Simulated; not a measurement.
# How long does PBE0 take for Cu3?

Cu3 has 3 atoms, and is taken here as neutral and with spin multiplicity 2. A run at the PBE0-D4/def2-TZVPD level (144 basis functions) finished in 8.0 s, on 4 threads of an Arm Neoverse N1, building on an earlier run. Every run below took under a minute.

Neighbour distances: Cu–Cu 2.31 Å. Single points, computed with an electronic-structure code. Settings: def2-TZVPD (144 functions); unrestricted; no search from other starts; started from an earlier run. Each run used 4 threads of an Arm Neoverse N1.

| Method | Energy (hartree) | Wall time |
| --- | --- | --- |
| PBE-D4 | −4920.85246 | 5.5 s |
| r²SCAN-D4 | −4921.51926 | 11 s |
| PBE0-D4 | −4920.82914 | 8.0 s |

No ratio to PBE-D4 is drawn for r²SCAN-D4 or PBE0-D4, because of a start from an earlier run.

The PBE0-D4 run was launched with `dft run in.yaml --threads 4 --pin off --events-out ev --progress --plain --max-ram 3916MiB`.

Each time is the wall time of a single run on a host shared with other jobs, which makes it rough. The program was a development build of December 2026, and later builds may differ in speed. Results belong to these settings; their convergence is not shown here.
